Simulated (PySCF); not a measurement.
What WP04 and PBE0 cost for C3H9BFN

C3H9BFN (SMILES C=C([BH2-][NH3+])CF) has 15 atoms, and is taken here as neutral and with spin multiplicity 1. An NMR calculation at the PBE0/pcSseg-1 level (147 basis functions) finished in 10 s in PySCF, on 1 thread of an Intel Xeon 6975P-C (Granite Rapids). Every run below took under a minute.

Neighbour distances include: C–F 1.40 Å, C–C 1.33 to 1.51 Å, B–N 1.65 Å, B–C 1.61 Å. NMR calculations, computed with PySCF 2.14.0 (with in-house routines). Settings: pcSseg-1 (147 functions); density fitting. Each one ran with 1 thread of an Intel Xeon 6975P-C (Granite Rapids).

Method  Mean C shielding (ppm)  Mean H shielding (ppm)  HOMO–LUMO gap (eV)  Wall time  Notes
PBE0    54.9                    27.59                   7.24                10 s       also field gradients
WP04    44.3                    28.05                   6.36                9.4 s

No cost ratio is given, since the runs differ in settings.

Times are wall-clock times, each measured once on a host shared with other jobs, which makes it rough. The results hold for the settings shown, and need not be converged.
